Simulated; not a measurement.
What r²SCAN and CCSD(T) cost for BGeSiH2Br

BGeSiH2Br has 6 atoms, and is taken here as neutral and with spin multiplicity 1. A run at the CCSD(T)/def2-SVP level (106 basis functions) took 8.1 s, on 2 threads of an Intel Xeon Platinum 8375C (Ice Lake). Every run below took under ten seconds.

Neighbour distances include: Ge–Br 2.62 Å, Ge–Si 2.33 Å, B–Br 2.02 Å, B–Si 1.92 Å. Single points, run with an electronic-structure code. Hardware for each run: 2 threads of an Intel Xeon Platinum 8375C (Ice Lake).

Method   Basis                       Energy (hartree)  Correlation energy (hartree)  HOMO–LUMO gap (eV)  Dipole (D)  Wall time  Notes
PBE0     def2-TZVPD (209 functions)  −4965.98181       –                             3.82                0.74        7.2 s      also forces
MP2      def2-TZVPP (197 functions)  −4963.26735       −0.73430                      –                   –           5.1 s      24 frozen orbitals
CCSD(T)  def2-SVP (106 functions)    −4962.50124       −0.67645                      –                   –           8.1 s      24 frozen orbitals

No ratio to PBE0/def2-TZVPD is drawn for MP2/def2-TZVPP or CCSD(T)/def2-SVP, since the runs differ in settings.

Another geometry was used too. Neighbour distances include: Ge–Br 2.61 Å, Ge–Si 2.31 Å, B–Br 2.01 Å, B–Si 1.89 Å. Single point, computed with an electronic-structure code. Settings: def2-SVP (106 functions); no search from other starts. r²SCAN-D4 took 1.5 s on 2 threads of an Intel Xeon Platinum 8375C (Ice Lake). Result: energy −4965.93726 hartree, HOMO–LUMO gap 2.75 eV.

The CCSD(T)/def2-SVP run was launched with:
    dft run input.yaml --threads 2 --pin off --max-ram 4350MiB --events-out events.jsonl --progress --plain --runs-dir runs

Times are wall-clock times, each measured once on a shared host, where other jobs can slow it. The program was a development build of December 2026, and later builds may differ in speed. Unless noted, its times include a search for a lower state from other starts. The results hold for the settings shown, and need not be converged.
